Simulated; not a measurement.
# CH12N2Si3: results and run times by method

CH12N2Si3 (SMILES N[SiH2]C[SiH2]N[SiH3]) has 18 atoms, and is taken here as neutral and with spin multiplicity 1. A run at the CCSD(T)/def2-SVP level (156 basis functions) finished in 27 s, on 4 threads of an Arm Neoverse V1. Every run below took under a minute.

Neighbour distances include: Si–N 1.74 to 1.75 Å, Si–C 1.88 Å, Si–H 1.49 to 1.50 Å, N–H 1.02 Å. Single points, run with an electronic-structure code. Each run used 4 threads of an Arm Neoverse V1.

| Method | Basis | Energy (hartree) | Correlation energy (hartree) | Wall time | Notes |
| --- | --- | --- | --- | --- | --- |
| MP2 | def2-TZVPP (387 functions) | −1021.73046 | −0.98410 | 11 s | 18 frozen orbitals |
| CCSD(T) | def2-SVP (156 functions) | −1021.14689 | −0.89548 | 27 s | 18 frozen orbitals |

No cost ratio is given, since the runs differ in settings.

Another geometry was used too. Neighbour distances include: Si–N 1.72 to 1.74 Å, Si–C 1.89 Å, Si–H 1.46 to 1.48 Å, N–H 1.01 Å. Single point, computed with an electronic-structure code. Settings: def2-SVP (156 functions); no search from other starts. r²SCAN-D4 took 2.2 s on 4 threads of an Arm Neoverse V1. Result: energy −1022.82263 hartree.

The CCSD(T)/def2-SVP run was launched with `dft run input.yaml --threads 4 --pin off --max-ram 7830MiB --events-out events.jsonl --progress --plain --runs-dir runs`.

Each time is the wall time of a single run on a shared host, where other jobs can slow it. The times of the program are those of a development build of December 2026. Unless noted, its times include a search for a lower state from other starts. Results belong to these settings; their convergence is not shown here.
